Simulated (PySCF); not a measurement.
# C4H3F7O: results and run times by method

C4H3F7O (SMILES COC(F)(F)C(F)(F)C(F)(F)F) has 15 atoms, and is taken here as neutral and with spin multiplicity 1. An NMR calculation at the PBE0/pcSseg-1 level (219 basis functions) needed 38 s in PySCF, on 1 thread of an Intel Xeon Platinum 8559C (Emerald Rapids).

Neighbour distances: C–F 1.32 to 1.35 Å, C–O 1.34 to 1.42 Å, C–C 1.54 to 1.55 Å, C–H 1.10 Å. NMR calculations, computed with PySCF 2.14.0 (with in-house routines). Settings: density fitting.
- KT3 (pcSseg-2, 474 functions): 54 s on 2 threads of an AMD EPYC 9R45 (Zen 5); mean C shielding 77.6 ppm, mean H shielding 27.74 ppm, HOMO–LUMO gap 7.73 eV
- PBE0 (pcSseg-1, 219 functions; continuum solvent, tetrahydrofuran): 38 s on 1 thread of an Intel Xeon Platinum 8559C (Emerald Rapids); mean C shielding 82.9 ppm, mean H shielding 27.36 ppm, HOMO–LUMO gap 10.96 eV

No ratio is drawn from the two times, since the runs differ in hardware and settings.

Times are wall-clock times, each measured once on a shared host, where other jobs can slow it. Results belong to these settings; their convergence is not shown here.
